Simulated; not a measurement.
# Timings for MoH4S5: PBE and PBE0

MoH4S5 has 10 atoms, and is taken here as neutral and with spin multiplicity 3, which need not be its ground state. A run at the PBE0-D4/def2-TZVPD level (306 basis functions) took 46 s, on 4 threads of an Arm Neoverse V2.

Neighbour distances: Mo–S 2.11 to 2.41 Å, S–H 1.35 to 1.36 Å. Single points, run with an electronic-structure code. Settings: def2-TZVPD (306 functions); unrestricted; no search from other starts; core potential. Hardware for each run: 4 threads of an Arm Neoverse V2.
- PBE-D4 (started from an earlier run): 18 s; energy −2060.97520 hartree
- PBE0-D4: 46 s; energy −2061.05808 hartree

No ratio is drawn from the two times, since the runs differ in settings.

The PBE0-D4 run was launched with `dft run in.yaml --threads 4 --pin off --events-out ev --progress --plain --max-ram 4787MiB`.

Times are wall-clock times, each measured once on a host shared with other jobs, which makes it rough. The program was a development build of December 2026, and later builds may differ in speed. Results belong to these settings; their convergence is not shown here.
